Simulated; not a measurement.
Ca2F5: results and run times by method

Ca2F5 has 7 atoms, and is taken here with a charge of −1 and with spin multiplicity 1. A run at the CCSD(T)/def2-SVPD level (169 basis functions) needed 2.2 min, on 4 threads of an Arm Neoverse V1, building on an earlier run. Every run below took under five minutes.

Neighbour distances: Ca–Ca 2.98 Å, Ca–F 2.07 to 2.21 Å. Single points, computed with an electronic-structure code. Settings: no search from other starts; started from an earlier run. Each one ran with 4 threads of an Arm Neoverse V1.

Method     Basis                       Energy (hartree)  Correlation energy (hartree)  HOMO–LUMO gap (eV)  Wall time  Notes
PBE-D4     def2-TZVPD (272 functions)  −1854.28516       –                             5.48                5.5 s      also forces
revPBE-D4  def2-TZVPD (272 functions)  −1854.81586       –                             5.41                4.9 s
r²SCAN-D4  def2-TZVPD (272 functions)  −1854.92435       –                             6.37                8.5 s
B3LYP-D4   def2-TZVPD (272 functions)  −1855.24711       –                             7.42                8.5 s
PBE0-D4    def2-TZVPD (272 functions)  −1854.35924       –                             7.92                8.5 s
PBE-QIDH   def2-TZVPD (272 functions)  −1854.10964       –                             –                   14 s       15 frozen orbitals
MP2        def2-TZVPD (272 functions)  −1853.21859       −1.75213                      –                   8.5 s      15 frozen orbitals
CCSD(T)    def2-SVPD (169 functions)   −1852.10401       −1.37625                      –                   2.2 min    15 frozen orbitals

No ratio to PBE-D4/def2-TZVPD is drawn for the higher levels, since the runs differ in settings.

The CCSD(T)/def2-SVPD run was launched with:
    dft run in.yaml --threads 4 --pin off --events-out ev --progress --plain --max-ram 4787MiB

Times are wall-clock times, each measured once on a shared host, where other jobs can slow it. The times of the program are those of a development build of December 2026. The results hold for the settings shown, and need not be converged.
